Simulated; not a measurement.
BSiNH4F: results and run times by method

BSiNH4F (SMILES FB[NH2+][SiH]) has 8 atoms, and is taken here with a charge of +1 and with spin multiplicity 1. A run at the r²SCAN-D4/def2-SVP level (80 basis functions) took 1.4 s, on 2 threads of an Arm Neoverse V2.

Neighbour distances include: Si–N 2.05 Å, B–F 1.29 Å, B–N 1.49 Å, Si–H 1.49 Å. Single points, computed with an electronic-structure code. Each run used 2 threads of an Arm Neoverse V2.

Method     Basis                    Energy (hartree)  HOMO–LUMO gap (eV)  Wall time  Notes
r²SCAN-D4  def2-SVP (80 functions)  −470.75084        2.60                1.4 s      no search from other starts
HF         STO-3G (28 functions)    −463.98225        –                   0.12 s

No cost ratio is given, since the runs differ in settings.

The r²SCAN-D4/def2-SVP run was launched with:
    dft run input.yaml --threads 2 --pin off --max-ram 4350MiB --events-out events.jsonl --progress --plain --runs-dir runs

Each time is the wall time of a single run on a shared host, where other jobs can slow it. The times of the program are those of a development build of December 2026. Unless noted, its times include a search for a lower state from other starts. Results belong to these settings; their convergence is not shown here.
